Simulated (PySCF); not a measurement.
# C12H20Si: results and run times by method

C12H20Si (SMILES C=CC[Si](CC=C)(CC=C)CC=C) has 33 atoms, and is taken here as neutral and with spin multiplicity 1. An NMR calculation at the PBE0/pcSseg-1 level (328 basis functions) took 80 s in PySCF, on 2 threads of an AMD EPYC 9R45 (Zen 5). Every run below took under five minutes.

Neighbour distances: Si–C 1.90 Å, C–C 1.34 to 1.49 Å, C–H 1.09 to 1.11 Å. NMR calculations, run with PySCF 2.14.0 (with in-house routines). Settings: pcSseg-1 (328 functions); density fitting. Each run used 2 threads of an AMD EPYC 9R45 (Zen 5).
- KT2: 80 s; mean C shielding 93.2 ppm, mean H shielding 27.30 ppm, HOMO–LUMO gap 4.74 eV
- PBE0 (also field gradients and fields on a grid): 80 s; mean C shielding 88.4 ppm, mean H shielding 27.34 ppm, HOMO–LUMO gap 6.80 eV

No cost ratio is given, since the runs differ in settings.

Times are wall-clock times, each measured once on a host shared with other jobs, which makes it rough. The results hold for the settings shown, and need not be converged.
